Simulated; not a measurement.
# What B97M-V and ωB97M-V cost for C10H18FNOTi

C10H18FNOTi has 32 atoms, and is taken here with a charge of +1 and with spin multiplicity 2. A run at the ωB97M-V/def2-TZVPD level (697 basis functions) took 63 s, on one NVIDIA H100 GPU and 11 threads of an AMD EPYC 7R13 (Zen 3).

Neighbour distances include: Ti–F 1.80 Å, Ti–O 1.82 Å, Ti–N 1.89 Å, Ti–C 2.35 to 2.94 Å. Single points with forces, run with an electronic-structure code. Each one ran with one NVIDIA H100 GPU and 11 threads of an AMD EPYC 7R13 (Zen 3).

| Method | Basis | Energy (hartree) | Wall time | Notes |
| --- | --- | --- | --- | --- |
| B97M-V | cc-pVTZ (710 functions) | −1471.06845 | 61 s | unrestricted |
| ωB97M-V | def2-TZVPD (697 functions) | −1470.97704 | 63 s | restricted open-shell |

No cost ratio is given, since the runs differ in settings.

The ωB97M-V/def2-TZVPD run was launched with `dft run in.yaml --threads 11 --pin off --events-out ev --progress --plain --max-ram 174080MiB --backend cuda --devices 0, --max-vram 75GiB`.

Each time is the wall time of a single run on a host shared with other jobs, which makes it rough. The times of the program are those of a development build of December 2026. Unless noted, its times include a search for a lower state from other starts. The results hold for the settings shown, and need not be converged.
